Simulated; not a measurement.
# How long does CCSD(T) take for SnNH5?

SnNH5 has 7 atoms, and is taken here as neutral and with spin multiplicity 1. A run at the CCSD(T)/def2-TZVPP level (151 basis functions) finished in 21 s, on 2 threads of an Intel Xeon Platinum 8259CL (Cascade Lake). Every run below took under a minute.

Neighbour distances: Sn–N 2.39 Å, Sn–H 1.78 Å, N–H 1.01 Å. Single points, run with an electronic-structure code. Settings: core potential. Each run used 2 threads of an Intel Xeon Platinum 8259CL (Cascade Lake).

| Method | Basis | Energy (hartree) | Correlation energy (hartree) | HOMO–LUMO gap (eV) | Wall time | Notes |
| --- | --- | --- | --- | --- | --- | --- |
| BLYP-D4 | def2-TZVPP (151 functions) | −272.00581 | – | – | 1.5 s |  |
| PBE-D4 | def2-TZVPP (151 functions) | −271.99897 | – | – | 1.4 s |  |
| B97M-V | def2-TZVPP (151 functions) | −272.06697 | – | – | 4.7 s |  |
| r²SCAN-D4 | def2-TZVPP (151 functions) | −272.12066 | – | – | 2.3 s |  |
| B3LYP-D4 | def2-TZVPP (151 functions) | −272.16476 | – | – | 2.0 s |  |
| PBE0-D4 | def2-TZVPP (151 functions) | −272.01329 | – | 4.65 | 1.9 s |  |
| ωB97M-V | def2-TZVPP (151 functions) | −271.98760 | – | – | 6.0 s |  |
| B2PLYP | def2-TZVPP (151 functions) | −271.81535 | – | – | 3.8 s | 5 frozen orbitals |
| MP2 | def2-QZVPP (289 functions) | −271.51892 | −0.79054 | – | 10 s | 5 frozen orbitals |
| RPA@PBE | def2-TZVPP (151 functions) | −271.56608 | −0.87268 | – | 3.5 s | 5 frozen orbitals |
| CCSD(T) | def2-TZVPP (151 functions) | −271.32067 | −0.59676 | – | 21 s | 5 frozen orbitals |

On like hardware and at like settings, B2PLYP/def2-TZVPP took about 2.6 times as long as PBE-D4/def2-TZVPP, RPA@PBE/def2-TZVPP about 2.4 times and CCSD(T)/def2-TZVPP about 14 times. No ratio to PBE-D4/def2-TZVPP is drawn for MP2/def2-QZVPP, since the runs differ in settings.

The CCSD(T)/def2-TZVPP run was launched with `dft run in.yaml --threads 2 --pin off --events-out ev --progress --plain --max-ram 4352MiB`.

Each time is the wall time of a single run on a host shared with other jobs, which makes it rough. The times of the program are those of a development build of December 2026. Unless noted, its times include a search for a lower state from other starts. Results belong to these settings; their convergence is not shown here.
